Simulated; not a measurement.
CH8AsGa at 12 levels of theory: results, times and hardware

CH8AsGa has 11 atoms, and is taken here as neutral and with spin multiplicity 1. A run at the CCSD(T)/def2-TZVPP level (239 basis functions) took 1.9 min, on 8 threads of an Arm Neoverse V1. Every run below took under five minutes.

Neighbour distances: Ga–As 2.42 Å, As–H 1.52 Å, Ga–H 1.57 Å, C–H 1.09 Å. No bond of normal length joins GaAsH4 and CH4, which come within 2.71 Å. Single points, computed with an electronic-structure code. Each run used 8 threads of an Arm Neoverse V1.

Method     Basis                       Energy (hartree)  Correlation energy (hartree)  HOMO–LUMO gap (eV)  Wall time  Notes
LDA        def2-TZVPP (239 functions)  −4196.88966       –                             –                   0.90 s
PBE-D4     def2-TZVPP (239 functions)  −4202.95969       –                             –                   1.3 s
B97M-V     def2-TZVPP (239 functions)  −4202.87990       –                             –                   6.0 s
r²SCAN-D4  def2-TZVPP (239 functions)  −4203.60850       –                             –                   2.7 s
HF         STO-3G (49 functions)       −4152.20701       –                             –                   0.30 s
B3LYP-D4   def2-TZVPP (239 functions)  −4203.77501       –                             –                   1.7 s
PBE0-D4    def2-TZVPP (239 functions)  −4203.07877       –                             5.67                3.0 s
ωB97M-V    def2-TZVPP (239 functions)  −4203.37380       –                             –                   6.5 s
PBE-QIDH   def2-TZVPP (239 functions)  −4202.40921       –                             –                   3.4 s      19 frozen orbitals
MP2        def2-QZVPP (475 functions)  −4201.32777       −1.25665                      –                   24 s       19 frozen orbitals
RPA@PBE    def2-TZVPP (239 functions)  −4201.10923       −1.18959                      –                   2.9 s      19 frozen orbitals
CCSD(T)    def2-TZVPP (239 functions)  −4200.76062       −0.77769                      –                   1.9 min    19 frozen orbitals

With matching settings and hardware, PBE-QIDH/def2-TZVPP took about 2.6 times as long as PBE-D4/def2-TZVPP, RPA@PBE/def2-TZVPP about 2.2 times and CCSD(T)/def2-TZVPP about 90 times. No ratio to PBE-D4/def2-TZVPP is drawn for MP2/def2-QZVPP, since the runs differ in settings.

The CCSD(T)/def2-TZVPP run was launched with:
    dft run in.yaml --threads 8 --pin off --events-out ev --progress --plain --max-ram 19148MiB

Each time is the wall time of a single run on a host shared with other jobs, which makes it rough. The times of the program are those of a development build of December 2026. Unless noted, its times include a search for a lower state from other starts. Results belong to these settings; their convergence is not shown here.
